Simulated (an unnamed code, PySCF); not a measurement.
# How long does PBE0 take for C4H7ClSSi?

C4H7ClSSi (SMILES C=C(Cl)C1CS[SiH2]1) has 14 atoms, and is taken here as neutral and with spin multiplicity 1. An NMR calculation at the PBE0/pcSseg-1 level (175 basis functions) needed 50 s in PySCF, on 1 thread of an Arm Neoverse V1.

Neighbour distances include: Si–S 2.15 Å, C–Cl 1.74 Å, C–S 1.84 Å, Si–C 1.93 Å. Single points, run with the unnamed code. Each one ran with 4 threads of an Arm Neoverse V2.

| Method | Basis | Energy (hartree) | Notes |
| --- | --- | --- | --- |
| r²SCAN-D4 | def2-SVP (145 functions) | −1303.85669 | no search from other starts |
| HF | STO-3G (54 functions) | −1287.04139 |  |

Another geometry was used too. Neighbour distances include: Si–S 2.15 Å, C–Cl 1.74 Å, C–S 1.84 Å, Si–C 1.92 Å. NMR calculation with field gradients and fields on a grid, run with PySCF 2.14.0 (with in-house routines). Settings: pcSseg-1 (175 functions); density fitting. PBE0 took 50 s on 1 thread of an Arm Neoverse V1. Result: mean C shielding 99.4 ppm, mean H shielding 27.12 ppm, HOMO–LUMO gap 6.23 eV.

The r²SCAN-D4/def2-SVP run was launched with `dft run input.yaml --threads 4 --pin off --max-ram 7830MiB --events-out events.jsonl --progress --plain --runs-dir runs`.

Times are wall-clock times, each measured once on a host shared with other jobs, which makes it rough. The results hold for the settings shown, and need not be converged.
